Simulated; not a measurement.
# What HF and r²SCAN cost for AlSi2H2F

AlSi2H2F (SMILES F[Si]1=[Si+][AlH2-]1) has 6 atoms, and is taken here as neutral and with spin multiplicity 1. A run at the r²SCAN-D4/def2-SVP level (78 basis functions) finished in 5.4 s, on 1 thread of an AMD EPYC (Zen 3). Every run below took under ten seconds.

Neighbour distances: Si–Si 2.35 Å, Al–Si 2.44 to 2.47 Å, Si–F 1.69 Å, Al–H 1.60 to 1.62 Å. Single points, run with an electronic-structure code. Each run used 1 thread of an AMD EPYC (Zen 3).

| Method | Basis | Energy (hartree) | Wall time | Notes |
| --- | --- | --- | --- | --- |
| r²SCAN-D4 | def2-SVP (78 functions) | −921.93091 | 5.4 s | no search from other starts |
| HF | STO-3G (34 functions) | −909.25163 | 1.3 s |  |

No ratio is drawn from the two times, since the runs differ in settings.

The r²SCAN-D4/def2-SVP run was launched with `dft run input.yaml --threads 1 --pin off --max-ram 2610MiB --events-out events.jsonl --progress --plain --runs-dir runs`.

Times are wall-clock times, each measured once on a shared host, where other jobs can slow it. The program was a development build of December 2026, and later builds may differ in speed. Unless noted, its times include a search for a lower state from other starts. Results belong to these settings; their convergence is not shown here.
